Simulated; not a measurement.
# The cost of calculations on Si2H2O2F

Si2H2O2F (SMILES O[SiH+]O[Si]F) has 7 atoms, and is taken here with a charge of +1 and with spin multiplicity 1. A run at the CCSD(T)/def2-SVP level (88 basis functions) needed 14 s, on 1 thread of an Arm Neoverse N1.

Neighbour distances: Si–F 1.62 Å, Si–O 1.58 to 1.78 Å, Si–H 1.46 Å, O–H 0.97 Å. Single points, run with an electronic-structure code. Each run used 1 thread of an Arm Neoverse N1.
- MP2 (def2-TZVPP, 205 functions; 13 frozen orbitals): 12 s; energy −829.14897 hartree, correlation energy −0.90739 hartree
- CCSD(T) (def2-SVP, 88 functions; 13 frozen orbitals): 14 s; energy −828.44643 hartree, correlation energy −0.74839 hartree

No ratio is drawn from the two times, since the runs differ in settings.

Another geometry was used too. Neighbour distances: Si–F 1.60 Å, Si–O 1.56 to 1.72 Å, Si–H 1.43 Å, O–H 0.96 Å. Single point, run with an electronic-structure code. Settings: def2-SVP (88 functions); no search from other starts. r²SCAN-D4 took 4.2 s on 1 thread of an Arm Neoverse N1. Result: energy −829.78156 hartree, HOMO–LUMO gap 4.21 eV.

The CCSD(T)/def2-SVP run was launched with `dft run input.yaml --threads 1 --pin off --max-ram 2610MiB --events-out events.jsonl --progress --plain --runs-dir runs`.

Each time is the wall time of a single run on a shared host, where other jobs can slow it. The times of the program are those of a development build of December 2026. Unless noted, its times include a search for a lower state from other starts. Results belong to these settings; their convergence is not shown here.
